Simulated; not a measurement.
# TlO4Cl at 2 levels of theory: results, times and hardware

The system is a crystal of composition TlO4Cl. A run at the r²SCAN level (12 atoms, 4×4×4 k mesh) took 41 s, on 1 thread of an Intel Xeon Platinum 8259CL (Cascade Lake). Every run below took under five minutes.

Cell: 12 atoms, space group Cmcm, edges of 5.531, 5.531 and 8.369 Å, angles of 90°, 90° and 85°, 21.25 Å³ per atom. Single points with forces and stress, computed with an electronic-structure code. Settings: a 4×4×4 k mesh; no spin polarisation. Each one ran with 1 thread of an Intel Xeon Platinum 8259CL (Cascade Lake).

| Method | Basis | Gap (eV) | Pressure (GPa) | Largest force (eV/Å) | Wall time | Notes |
| --- | --- | --- | --- | --- | --- | --- |
| PBE | PAW, 420 eV | 4.78 | 0.0 | 0.008 | 2.0 min | also bands on a path, DOS, populations and fields on a grid |
| r²SCAN | PAW, 500 eV | 5.30 | −2.9 | 0.782 | 41 s |  |

No ratio is drawn from the two times, since the runs differ in settings.

The r²SCAN run was launched with `dft run input.yaml --threads 1 --pin off --max-ram 2560MiB --backend cpu --events-out ev --progress --plain --runs-dir out`.

Each time is the wall time of a single run on a shared host, where other jobs can slow it. The program was a development build of December 2026, and later builds may differ in speed. Gaps are read on the k mesh, which can miss the band edges. Results belong to these settings; their convergence is not shown here.
